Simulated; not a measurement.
Timings for NaSiSF: HF and r²SCAN

NaSiSF (SMILES F[Si]([Na])=S) has 4 atoms, and is taken here as neutral and with spin multiplicity 1. A run at the r²SCAN-D4/def2-SVP level (65 basis functions) needed 1.4 s, on 2 threads of an Arm Neoverse V1. Every run below took under ten seconds.

Neighbour distances: Si–S 2.00 Å, Na–Si 2.70 Å, Si–F 1.67 Å. Single points, run with an electronic-structure code. Each run used 2 threads of an Arm Neoverse V1.

Method     Basis                    Energy (hartree)  Wall time  Notes
r²SCAN-D4  def2-SVP (65 functions)  −949.43149        1.4 s      no search from other starts
HF         STO-3G (32 functions)    −936.62044        0.12 s

No cost ratio is given, since the runs differ in settings.

The r²SCAN-D4/def2-SVP run was launched with:
    dft run input.yaml --threads 2 --pin off --max-ram 4350MiB --events-out events.jsonl --progress --plain --runs-dir runs

Times are wall-clock times, each measured once on a host shared with other jobs, which makes it rough. The program was a development build of December 2026, and later builds may differ in speed. Unless noted, its times include a search for a lower state from other starts. Results belong to these settings; their convergence is not shown here.
